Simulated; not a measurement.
Timings for Ge3F3: PBE, PBE0 and more

Ge3F3 has 6 atoms, and is taken here with a charge of −1 and with spin multiplicity 3, which need not be its ground state. A run at the PBE0-D4/def2-TZVPD level (282 basis functions) finished in 38 s, on 4 threads of an Arm Neoverse V1.

Neighbour distances: Ge–Ge 2.43 to 2.45 Å, Ge–F 1.83 to 1.84 Å. Single points, run with an electronic-structure code. Settings: def2-TZVPD (282 functions); unrestricted; no search from other starts. Each run used 4 threads of an Arm Neoverse V1.

Method     Energy (hartree)  Wall time  Notes
PBE-D4     −6529.63365       21 s       started from an earlier run
r²SCAN-D4  −6530.68368       52 s       started from an earlier run
PBE0-D4    −6529.76071       38 s

No ratio to PBE-D4 is drawn for r²SCAN-D4 or PBE0-D4, because of different settings or a start from an earlier run. The highest filled level lies above zero in at least one run, where the extra charge is then held only by the finite basis.

The PBE0-D4 run was launched with:
    dft run in.yaml --threads 4 --pin off --events-out ev --progress --plain --max-ram 4787MiB

Times are wall-clock times, each measured once on a shared host, where other jobs can slow it. The times of the program are those of a development build of December 2026. Results belong to these settings; their convergence is not shown here.
